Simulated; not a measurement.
# Timings for C5H7ClO2Zn: PBE, CCSD(T) and more

C5H7ClO2Zn has 16 atoms, and is taken here with a charge of +1 and with spin multiplicity 2. A run at the CCSD(T)/def2-TZVPP level (421 basis functions) took 5.2 min, on one NVIDIA H100 GPU and 4 threads of an AMD EPYC 7R13 (Zen 3). Every run below took under ten minutes.

Neighbour distances include: Zn–Cl 2.12 Å, Zn–O 1.92 Å, C–O 1.27 Å, C–C 1.40 to 1.50 Å. Single points, computed with an electronic-structure code. Settings: unrestricted. Hardware for each run: one NVIDIA H100 GPU and 4 threads of an AMD EPYC 7R13 (Zen 3).

| Method | Basis | Energy (hartree) | Correlation energy (hartree) | Wall time | Notes |
| --- | --- | --- | --- | --- | --- |
| PBE-D4 | def2-TZVPP (421 functions) | −2583.87678 | – | 27 s |  |
| r²SCAN-D4 | def2-TZVPP (421 functions) | −2584.50683 | – | 40 s |  |
| B3LYP-D4 | def2-TZVPP (421 functions) | −2584.81517 | – | 21 s |  |
| PBE0-D4 | def2-TZVPP (421 functions) | −2583.93979 | – | 12 s |  |
| ωB97M-V | def2-TZVPP (421 functions) | −2584.47347 | – | 13 s |  |
| B2PLYP | def2-TZVPP (421 functions) | −2584.03823 | – | 13 s | 21 frozen orbitals |
| MP2 | def2-QZVPP (779 functions) | −2582.53900 | −2.04020 | 52 s | 21 frozen orbitals |
| CCSD(T) | def2-TZVPP (421 functions) | −2582.42129 | −1.99430 | 5.2 min | 21 frozen orbitals |

No ratio to PBE-D4/def2-TZVPP is drawn for the higher levels, because of different settings or searches for a lower state.

The CCSD(T)/def2-TZVPP run was launched with `dft run in.yaml --threads 4 --pin off --events-out ev --progress --plain --max-ram 66560MiB --backend cuda --devices 0, --max-vram 37GiB`.

Each time is the wall time of a single run on a host shared with other jobs, which makes it rough. Other jobs may have used the GPU too. The times of the program are those of a development build of December 2026. Unless noted, its times include a search for a lower state from other starts. The results hold for the settings shown, and need not be converged.
